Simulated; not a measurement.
# What PBE and HSE06 cost for GeS2

The system is a crystal of composition GeS2. A run at the HSE06 level (6 atoms, 6×6×2 k mesh) needed 24 s, on 4 threads of an Arm Neoverse V2. Every run below took under a minute.

Cell: 6 atoms, space group P6_3/mmc, edges of 3.409, 3.409 and 10.967 Å, angles of 90°, 90° and 120°, 18.39 Å³ per atom. Single points with forces, stress and fields on a grid, run with an electronic-structure code. Settings: plane waves to 420 eV with PAW; a 6×6×2 k mesh; no spin polarisation. Each run used 4 threads of an Arm Neoverse V2.
- PBE: 1.0 s; no gap, pressure 3.1 GPa, largest force 0.325 eV/Å
- HSE06: 24 s; no gap, pressure −1.0 GPa, largest force 0.414 eV/Å

With matching settings and hardware, HSE06 took about 24 times as long as PBE.

The HSE06 run was launched with `dft run input.yaml --threads 4 --pin off --max-ram 4608MiB --backend cpu --events-out ev --progress --plain --runs-dir out`.

Times are wall-clock times, each measured once on a shared host, where other jobs can slow it. The times of the program are those of a development build of December 2026. The results hold for the settings shown, and need not be converged.
